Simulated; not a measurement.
What PBE0 and ωB97M-V cost for C6H18ClN3Zr

C6H18ClN3Zr has 29 atoms, and is taken here as neutral and with spin multiplicity 1. A run at the ωB97M-V/def2-TZVPP level (629 basis functions) needed 5.5 s, on one NVIDIA H100 GPU and 4 threads of an AMD EPYC 7R13 (Zen 3). Every run below took under a minute.

Neighbour distances at the start include: Zr–Cl 2.33 Å, Zr–N 2.01 to 2.02 Å, Zr–C 2.81 to 2.96 Å, C–N 1.45 to 1.46 Å. Geometry optimisation, run with an electronic-structure code. Settings: def2-TZVP (464 functions); core potential. PBE0-D4 took 44 s on one NVIDIA H100 GPU and 11 threads of an AMD EPYC 7R13 (Zen 3). Result: energy −910.68959 hartree, dipole 3.28 D.

Another geometry was used too. Neighbour distances include: Zr–Cl 2.34 Å, Zr–N 2.03 Å, Zr–C 2.82 to 2.90 Å, C–N 1.46 Å. Single point with forces, run with an electronic-structure code. Settings: def2-TZVPP (629 functions); core potential. ωB97M-V took 5.5 s on one NVIDIA H100 GPU and 4 threads of an AMD EPYC 7R13 (Zen 3). Result: energy −910.95526 hartree, dipole 1.80 D.

The PBE0-D4/def2-TZVP run was launched with:
    dft run in.yaml --threads 11 --pin off --events-out ev --progress --plain --max-ram 174080MiB --backend cuda --devices 0, --max-vram 75GiB

Each time is the wall time of a single run on a host shared with other jobs, which makes it rough. Other jobs may have used the GPU too. The program was a development build of December 2026, and later builds may differ in speed. Unless noted, its times include a search for a lower state from other starts. Results belong to these settings; their convergence is not shown here.
